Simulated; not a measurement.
# How long does CCSDT(Q) take for CoNH3?

CoNH3 has 5 atoms, and is taken here with a charge of +1 and with spin multiplicity 5, which need not be its ground state. A run at the CCSDT(Q)/def2-SVP level (60 basis functions) took 43 s, on one NVIDIA H100 GPU and 2 threads of an AMD EPYC 7R13 (Zen 3).

Neighbour distances: Co–N 2.00 Å, N–H 1.02 Å. Single points, computed with an electronic-structure code. Settings: def2-SVP (60 functions); unrestricted.

| Method | Energy (hartree) | Correlation energy (hartree) | Wall time | Hardware | Notes |
| --- | --- | --- | --- | --- | --- |
| PBE | −1438.48468 | – | 17 s | 1 thread, AMD EPYC 7R13 (Zen 3) |  |
| r²SCAN | −1438.76526 | – | 10 s | 1 thread, AMD EPYC 7R13 (Zen 3) |  |
| HF | −1437.17674 | – | 5.5 s | 1 thread, AMD EPYC 7R13 (Zen 3) |  |
| B3LYP | −1438.85254 | – | 8.0 s | 1 thread, AMD EPYC 7R13 (Zen 3) |  |
| PBE0 | −1438.52502 | – | 7.5 s | 1 thread, AMD EPYC 7R13 (Zen 3) |  |
| ωB97M-V | −1438.70498 | – | 29 s | 1 thread, AMD EPYC 7R13 (Zen 3) |  |
| B2PLYP | −1438.45080 | – | 16 s | 1 thread, AMD EPYC 7R13 (Zen 3) | 10 frozen orbitals |
| RPA@PBE | −1437.66889 | −0.53066 | 23 s | 1 thread, AMD EPYC 7R13 (Zen 3) | 10 frozen orbitals |
| CCSD(T) | −1437.51446 | −0.33772 | 77 s | 1 thread, AMD EPYC 7R13 (Zen 3) | 10 frozen orbitals |
| CCSDT(Q) | −1437.51510 | −0.33836 | 43 s | 1 × NVIDIA H100 + 2 threads, AMD EPYC 7R13 (Zen 3) | 10 frozen orbitals |

No ratio to PBE is drawn for the higher levels, because of different hardware or searches for a lower state. CCSDT(Q) lies 0.64 millihartree below CCSD(T).

The CCSDT(Q) run was launched with `dft run in.yaml --threads 2 --pin off --events-out ev --progress --plain --max-ram 24576MiB --backend cuda --devices 0, --max-vram 18GiB`.

Each time is the wall time of a single run on a shared host, where other jobs can slow it. Other jobs may have used the GPU too. The times of the program are those of a development build of December 2026. Unless noted, its times include a search for a lower state from other starts. The results hold for the settings shown, and need not be converged.
